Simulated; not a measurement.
# Ti18BH2O37Cl3: results and run times by method

The system is a slab of composition Ti18BH2O37Cl3. A run at the HSE06-D3(BJ) level (61 atoms, 3×2×1 k mesh) took 28 s, on one NVIDIA H100 GPU and 4 threads of an AMD EPYC 7R13 (Zen 3). Every run below took under a minute.

Cell: 61 atoms, edges of 6.497, 8.877 and 24.527 Å, angles of 90°. Single points, computed with an electronic-structure code. Settings: a 3×2×1 k mesh; no spin polarisation. Each one ran with one NVIDIA H100 GPU and 4 threads of an AMD EPYC 7R13 (Zen 3).
- PBE-D3(BJ) (plane waves to 420 eV with PAW; also forces): 2.4 s; gap 1.52 eV, largest force 2.902 eV/Å
- r²SCAN+rVV10 (plane waves to 500 eV with PAW; also forces): 12 s; gap 1.77 eV, largest force 3.164 eV/Å
- HSE06-D3(BJ) (plane waves to 420 eV with PAW): 28 s; gap 2.80 eV

No ratio to PBE-D3(BJ) is drawn for r²SCAN+rVV10 or HSE06-D3(BJ), since the runs differ in settings. The gap is 1.28 eV wider with HSE06-D3(BJ) than with PBE-D3(BJ). The forces show that the atoms are well away from equilibrium.

Each time is the wall time of a single run on a shared host, where other jobs can slow it. Other jobs may have used the GPU too. The program was a development build of December 2026, and later builds may differ in speed. Gaps lie between the cell's highest filled and lowest empty level on the k mesh. Results belong to these settings; their convergence is not shown here.
